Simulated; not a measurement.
Timings for C3H10Si: PBE, CCSD(T) and more

C3H10Si has 14 atoms, and is taken here as neutral and with spin multiplicity 1. A run at the CCSD(T)/def2-TZVPP level (275 basis functions) needed 1.7 min, on 4 threads of an Intel Xeon Platinum 8259CL (Cascade Lake). Every run below took under five minutes.

Neighbour distances: Si–C 1.88 Å, C–C 1.52 to 1.53 Å, Si–H 1.49 Å, C–H 1.09 to 1.10 Å. The geometry need not be a minimum. Single points, computed with an electronic-structure code. Each run used 4 threads of an Intel Xeon Platinum 8259CL (Cascade Lake).

Method     Basis                       Energy (hartree)  Correlation energy (hartree)  HOMO–LUMO gap (eV)  Wall time  Notes
LDA        def2-TZVPP (275 functions)  −407.54373        –                             –                   1.5 s
PBE-D4     def2-TZVPP (275 functions)  −409.55476        –                             –                   2.3 s
B97M-V     def2-TZVPP (275 functions)  −409.81036        –                             –                   7.5 s
r²SCAN-D4  def2-TZVPP (275 functions)  −409.77548        –                             –                   3.6 s
HF         STO-3G (34 functions)       −403.65900        –                             –                   0.20 s
B3LYP-D4   def2-TZVPP (275 functions)  −409.92981        –                             –                   3.2 s
PBE0-D4    def2-TZVPP (275 functions)  −409.61240        –                             9.16                3.2 s
ωB97M-V    def2-TZVPP (275 functions)  −409.77245        –                             –                   8.0 s
PBE-QIDH   def2-TZVPP (275 functions)  −409.50644        –                             –                   6.5 s      8 frozen orbitals
MP2        def2-QZVPP (541 functions)  −409.13681        −0.70925                      –                   30 s       8 frozen orbitals
RPA@PBE    def2-TZVPP (275 functions)  −409.55388        −1.18614                      –                   5.5 s      8 frozen orbitals
CCSD(T)    def2-TZVPP (275 functions)  −409.16571        −0.75303                      –                   1.7 min    8 frozen orbitals

On like hardware and at like settings, PBE-QIDH/def2-TZVPP took about 2.9 times as long as PBE-D4/def2-TZVPP, RPA@PBE/def2-TZVPP about 2.4 times and CCSD(T)/def2-TZVPP about 45 times. No ratio to PBE-D4/def2-TZVPP is drawn for MP2/def2-QZVPP, since the runs differ in settings.

The CCSD(T)/def2-TZVPP run was launched with:
    dft run in.yaml --threads 4 --pin off --events-out ev --progress --plain --max-ram 9574MiB

Each time is the wall time of a single run on a host shared with other jobs, which makes it rough. The program was a development build of December 2026, and later builds may differ in speed. Unless noted, its times include a search for a lower state from other starts. The results hold for the settings shown, and need not be converged.
